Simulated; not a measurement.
# The cost of calculations on C6H3ClN2

C6H3ClN2 (SMILES C#Cc1cncnc1Cl) has 12 atoms, and is taken here as neutral and with spin multiplicity 1. A run at the CCSD(T)/def2-SVP level (145 basis functions) needed 80 s, on 2 threads of an Arm Neoverse V1. Every run below took under five minutes.

Neighbour distances: C–Cl 1.74 Å, C–N 1.32 to 1.34 Å, C–C 1.23 to 1.43 Å, C–H 1.08 to 1.10 Å. Single points, computed with an electronic-structure code. Each run used 2 threads of an Arm Neoverse V1.
- MP2 (def2-TZVPP, 332 functions; 13 frozen orbitals): 26 s; energy −798.89904 hartree, correlation energy −1.49286 hartree
- CCSD(T) (def2-SVP, 145 functions; 13 frozen orbitals): 80 s; energy −798.16944 hartree, correlation energy −1.30147 hartree

No ratio is drawn from the two times, since the runs differ in settings.

Another geometry was used too. Neighbour distances: C–Cl 1.72 Å, C–N 1.31 to 1.32 Å, C–C 1.20 to 1.41 Å, C–H 1.05 to 1.08 Å. Single point, run with an electronic-structure code. Settings: def2-SVP (145 functions); no search from other starts. r²SCAN-D4 took 4.5 s on 2 threads of an Arm Neoverse V1. Result: energy −799.45342 hartree, HOMO–LUMO gap 3.88 eV.

The CCSD(T)/def2-SVP run was launched with `dft run input.yaml --threads 2 --pin off --max-ram 5220MiB --events-out events.jsonl --progress --plain --runs-dir runs`.

Times are wall-clock times, each measured once on a host shared with other jobs, which makes it rough. The program was a development build of December 2026, and later builds may differ in speed. Unless noted, its times include a search for a lower state from other starts. The results hold for the settings shown, and need not be converged.
